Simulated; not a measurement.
# Timings for C3H8B: HF and r²SCAN

C3H8B has 12 atoms, and is taken here as neutral and with spin multiplicity 2. A run at the r²SCAN-D4/def2-SVP level (96 basis functions) took 2.5 s, on 2 threads of an Arm Neoverse V2. Every run below took under ten seconds.

Neighbour distances: C–C 1.53 Å, B–C 1.66 Å, C–H 1.08 to 1.09 Å, B–H 1.18 Å. Single points, computed with an electronic-structure code. Settings: unrestricted. Hardware for each run: 2 threads of an Arm Neoverse V2.

| Method | Basis | Energy (hartree) | Wall time | Notes |
| --- | --- | --- | --- | --- |
| r²SCAN-D4 | def2-SVP (96 functions) | −143.67849 | 2.5 s | no search from other starts |
| HF | STO-3G (28 functions) | −141.12682 | 0.16 s |  |

No cost ratio is given, since the runs differ in settings.

The r²SCAN-D4/def2-SVP run was launched with `dft run input.yaml --threads 2 --pin off --max-ram 4350MiB --events-out events.jsonl --progress --plain --runs-dir runs`.

Times are wall-clock times, each measured once on a shared host, where other jobs can slow it. The program was a development build of December 2026, and later builds may differ in speed. Unless noted, its times include a search for a lower state from other starts. The results hold for the settings shown, and need not be converged.
